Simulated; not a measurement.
# How long does CCSD(T) take for CH4GaN?

CH4GaN has 7 atoms, and is taken here as neutral and with spin multiplicity 1. A run at the CCSD(T)/def2-TZVPP level (166 basis functions) needed 19 s, on 4 threads of an Arm Neoverse V2.

Neighbour distances: Ga–N 1.70 Å, Ga–C 1.93 Å, N–H 1.01 Å, C–H 1.09 Å. The geometry need not be a minimum. Single points, run with an electronic-structure code. Each one ran with 4 threads of an Arm Neoverse V2.

| Method | Basis | Energy (hartree) | Correlation energy (hartree) | HOMO–LUMO gap (eV) | Wall time | Notes |
| --- | --- | --- | --- | --- | --- | --- |
| LDA | def2-TZVPP (166 functions) | −2016.26036 | – | – | 0.50 s |  |
| PBE-D4 | def2-TZVPP (166 functions) | −2019.71123 | – | – | 0.80 s |  |
| B97M-V | def2-TZVPP (166 functions) | −2019.73602 | – | – | 3.8 s |  |
| r²SCAN-D4 | def2-TZVPP (166 functions) | −2020.05114 | – | – | 1.9 s |  |
| B3LYP-D4 | def2-TZVPP (166 functions) | −2020.17782 | – | – | 1.1 s |  |
| PBE0-D4 | def2-TZVPP (166 functions) | −2019.74884 | – | 5.24 | 1.1 s |  |
| ωB97M-V | def2-TZVPP (166 functions) | −2019.96201 | – | – | 3.6 s |  |
| PBE-QIDH | def2-TZVPP (166 functions) | −2019.39403 | – | – | 2.0 s | 11 frozen orbitals |
| MP2 | def2-QZVPP (323 functions) | −2018.81945 | −0.90379 | – | 7.0 s | 11 frozen orbitals |
| RPA@PBE | def2-TZVPP (166 functions) | −2018.80348 | −0.98443 | – | 2.5 s | 11 frozen orbitals |
| CCSD(T) | def2-TZVPP (166 functions) | −2018.53470 | −0.66469 | – | 19 s | 11 frozen orbitals |

With matching settings and hardware, PBE-QIDH/def2-TZVPP took about 0.54 times as long as B97M-V/def2-TZVPP, RPA@PBE/def2-TZVPP about 0.67 times and CCSD(T)/def2-TZVPP about 4.9 times. A ratio under one can come from fewer iterations or a quieter host. No ratio to B97M-V/def2-TZVPP is drawn for MP2/def2-QZVPP, since the runs differ in settings.

The CCSD(T)/def2-TZVPP run was launched with `dft run in.yaml --threads 4 --pin off --events-out ev --progress --plain --max-ram 9574MiB`.

Times are wall-clock times, each measured once on a shared host, where other jobs can slow it. The times of the program are those of a development build of December 2026. Unless noted, its times include a search for a lower state from other starts. Results belong to these settings; their convergence is not shown here.
